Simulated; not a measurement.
# CH15N6NiS at 3 levels of theory: results, times and hardware

CH15N6NiS has 24 atoms, and is taken here with a charge of +2 and with spin multiplicity 4, which need not be its ground state. A run at the PBE0-D4/def2-TZVP level (389 basis functions) took 4.0 min, on 4 threads of an Arm Neoverse V1. Every run below took under five minutes.

Neighbour distances: Ni–N 2.09 to 2.16 Å, C–S 1.61 Å, C–N 1.21 Å, N–H 1.03 to 1.04 Å. Single points, computed with an electronic-structure code. Settings: def2-TZVP (389 functions); unrestricted; no search from other starts. Each run used 4 threads of an Arm Neoverse V1.

| Method | Energy (hartree) | Wall time | Notes |
| --- | --- | --- | --- |
| PBE-D4 | −2281.04651 | 21 s | started from an earlier run |
| r²SCAN-D4 | −2281.65837 | 47 s | started from an earlier run |
| PBE0-D4 | −2281.08471 | 4.0 min |  |

No ratio to PBE-D4 is drawn for r²SCAN-D4 or PBE0-D4, because of different settings or a start from an earlier run.

The PBE0-D4 run was launched with `dft run in.yaml --threads 4 --pin off --events-out ev --progress --plain --max-ram 9574MiB`.

Times are wall-clock times, each measured once on a shared host, where other jobs can slow it. The program was a development build of December 2026, and later builds may differ in speed. The results hold for the settings shown, and need not be converged.
